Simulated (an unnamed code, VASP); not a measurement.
# TiTaSb3: results and run times by method

The system is a crystal of composition TiTaSb3. A relaxation of cell and atoms at the r²SCAN+rVV10 level (5 atoms, 4×4×4 k mesh) finished in 9.9 min in VASP, with 1 MPI rank on an Intel Xeon.

Starting cell: 5 atoms, space group Pm-3m, edges of 5.078 Å, angles of 90°, 26.19 Å³ per atom. Relaxation of cell and atoms, run with VASP 6.6.1. Settings: plane waves to 550 eV with PAW (Sb, Ta_pv, Ti_sv); a 4×4×4 k mesh; no spin polarisation. r²SCAN+rVV10 took 9.9 min with 1 MPI rank on an Intel Xeon. Result: relaxed volume 26.80 Å³/atom, no gap.

The time of r²SCAN+rVV10 includes a first relaxation with PBE, which took 85 s.

Starting cell: 10 atoms, space group P1, edges of 5.087, 9.925 and 5.131 Å, angles of 90.8°, 89.2° and 90.5°, 25.90 Å³ per atom. Relaxation of cell and atoms, computed with the unnamed code. Settings: plane waves to 420 eV with PAW; a 4×2×4 k mesh; no spin polarisation; PBEsol. Result: relaxed volume 22.48 Å³/atom, no gap.

Each step of the r²SCAN+rVV10 run was launched with `mpirun -np 1 vasp_std > vasp.out`.

Each time is the wall time of a single run on a host shared with other jobs, which makes it rough. The unnamed code was a development build of December 2026. Results belong to these settings; their convergence is not shown here.
